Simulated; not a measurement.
# The cost of calculations on C15H24N3O3V

C15H24N3O3V has 46 atoms, and is taken here as neutral and with spin multiplicity 1. A run at the RPA@PBE/def2-SVP level (445 basis functions) needed 25 s, on one NVIDIA H100 GPU and 2 threads of an AMD EPYC 7R13 (Zen 3), building on an earlier run. Every run below took under a minute.

Neighbour distances include: V–O 1.90 to 1.95 Å, V–N 1.98 to 2.00 Å, C–O 1.29 to 1.30 Å, C–N 1.34 Å. Single points, computed with an electronic-structure code. Settings: no search from other starts. Hardware for each run: one NVIDIA H100 GPU and 2 threads of an AMD EPYC 7R13 (Zen 3).

| Method | Basis | Energy (hartree) | Correlation energy (hartree) | HOMO–LUMO gap (eV) | Wall time | Notes |
| --- | --- | --- | --- | --- | --- | --- |
| PBE-D4 | def2-TZVP (840 functions) | −1919.18093 | – | 0.30 | 4.5 s | density fitting; started from an earlier run |
| B97M-V | def2-TZVP (840 functions) | −1920.24166 | – | 0.67 | 13 s | density fitting; started from an earlier run |
| r²SCAN-D4 | def2-TZVP (840 functions) | −1919.99274 | – | 0.51 | 7.5 s | density fitting; started from an earlier run |
| HF | def2-TZVP (840 functions) | −1913.27882 | – | 10.71 | 4.7 s | density fitting; started from an earlier run |
| B3LYP-D4 | 6-31G (264 functions) | −1919.92760 | – | 2.22 | 7.0 s |  |
| PBE0-D4 | def2-TZVP (840 functions) | −1919.20510 | – | 2.69 | 7.0 s | density fitting; started from an earlier run |
| B2PLYP | def2-TZVP (840 functions) | −1919.49105 | – | – | 9.5 s | 26 frozen orbitals; density fitting; started from an earlier run |
| MP2 | def2-SVP (445 functions) | −1915.46213 | −3.38031 | – | 32 s | 26 frozen orbitals; started from an earlier run |
| RPA@PBE | def2-SVP (445 functions) | −1917.23771 | −5.53707 | – | 25 s | 26 frozen orbitals; started from an earlier run |

No ratio to PBE-D4/def2-TZVP is drawn for the higher levels, because of different settings or a start from an earlier run.

The RPA@PBE/def2-SVP run was launched with `dft run in.yaml --threads 2 --pin off --events-out ev --progress --plain --max-ram 20480MiB --backend cuda --devices 0, --max-vram 18GiB`.

Each time is the wall time of a single run on a shared host, where other jobs can slow it. Other jobs may have used the GPU too. The program was a development build of December 2026, and later builds may differ in speed. The results hold for the settings shown, and need not be converged.
